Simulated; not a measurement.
# What HF and r²SCAN cost for C2H3FLi

C2H3FLi has 7 atoms, and is taken here with a charge of −1 and with spin multiplicity 1. A run at the r²SCAN-D4/def2-SVPD level (99 basis functions) needed 2.6 s, on 1 thread of an Arm Neoverse V2. Every run below took under ten seconds.

Neighbour distances include: C–F 1.44 Å, C–C 1.33 Å, Li–C 2.01 to 2.48 Å, C–H 1.09 to 1.10 Å. Single points, run with an electronic-structure code. Each run used 1 thread of an Arm Neoverse V2.

| Method | Basis | Energy (hartree) | Wall time | Notes |
| --- | --- | --- | --- | --- |
| r²SCAN-D4 | def2-SVPD (99 functions) | −185.10028 | 2.6 s | no search from other starts |
| HF | STO-3G (23 functions) | −181.76724 | 0.10 s |  |

No cost ratio is given, since the runs differ in settings.

The r²SCAN-D4/def2-SVPD run was launched with `dft run input.yaml --threads 1 --pin off --max-ram 2610MiB --events-out events.jsonl --progress --plain --runs-dir runs`.

Each time is the wall time of a single run on a host shared with other jobs, which makes it rough. The times of the program are those of a development build of December 2026. Unless noted, its times include a search for a lower state from other starts. Results belong to these settings; their convergence is not shown here.
